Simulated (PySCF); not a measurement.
# C2H6F2GeS3Si2: results and run times by method

C2H6F2GeS3Si2 (SMILES C=C[SiH]1[S][GeH2][S][Si](F)(F)S1) has 16 atoms, and is taken here as neutral and with spin multiplicity 1. A run at the B3LYP/6-31G* level (190 basis functions) took 25 s in PySCF, on 1 thread of an Arm Neoverse V1. Every run below took under a minute.

Neighbour distances include: Ge–S 2.22 to 2.23 Å, Si–S 2.11 to 2.18 Å, Si–F 1.59 to 1.60 Å, Si–C 1.88 Å. NMR calculation with field gradients, computed with PySCF 2.14.0 (with in-house routines). Settings: 6-31G* (190 functions); density fitting. B97-2 took 53 s on 1 thread of an Arm Neoverse V1. Result: mean C shielding 68.0 ppm, mean H shielding 26.45 ppm, HOMO–LUMO gap 6.28 eV.

The geometry is the same as above. Single point, run with PySCF 2.14.0 (with in-house routines). Settings: 6-31G* (190 functions); density fitting. B3LYP took 25 s on 1 thread of an Arm Neoverse V1. Result: energy −4130.08436 hartree, HOMO–LUMO gap 6.12 eV, dipole 3.29 D.

Times are wall-clock times, each measured once on a host shared with other jobs, which makes it rough. The results hold for the settings shown, and need not be converged.
